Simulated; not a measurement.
How long does CCSD(T) take for WHS2OCl?

WHS2OCl has 6 atoms, and is taken here as neutral and with spin multiplicity 3, which need not be its ground state. A run at the CCSD(T)/def2-SVP level (105 basis functions) needed 67 s, on 2 threads of an Arm Neoverse V2.

Neighbour distances: W–Cl 2.27 Å, W–S 2.20 Å, W–O 1.86 Å, O–H 0.97 Å. Single points, computed with an electronic-structure code. Settings: unrestricted; core potential. Each one ran with 2 threads of an Arm Neoverse V2.

Method   Basis                       Energy (hartree)  Correlation energy (hartree)  Wall time  Notes
MP2      def2-TZVPP (227 functions)  −1397.83292       −1.23109                      57 s       16 frozen orbitals
CCSD(T)  def2-SVP (105 functions)    −1396.98943       −0.94650                      67 s       16 frozen orbitals

No ratio is drawn from the two times, since the runs differ in settings.

Another geometry was used too. Neighbour distances: W–Cl 2.27 Å, W–S 2.12 Å, W–O 1.86 Å, O–H 0.97 Å. Single point, run with an electronic-structure code. Settings: def2-TZVPD (230 functions); unrestricted; core potential. PBE0 took 75 s on 2 threads of an Arm Neoverse V2. Result: energy −1399.18493 hartree.

The CCSD(T)/def2-SVP run was launched with:
    dft run input.yaml --threads 2 --pin off --max-ram 5220MiB --events-out events.jsonl --progress --plain --runs-dir runs

Times are wall-clock times, each measured once on a host shared with other jobs, which makes it rough. The program was a development build of December 2026, and later builds may differ in speed. Unless noted, its times include a search for a lower state from other starts. The results hold for the settings shown, and need not be converged.
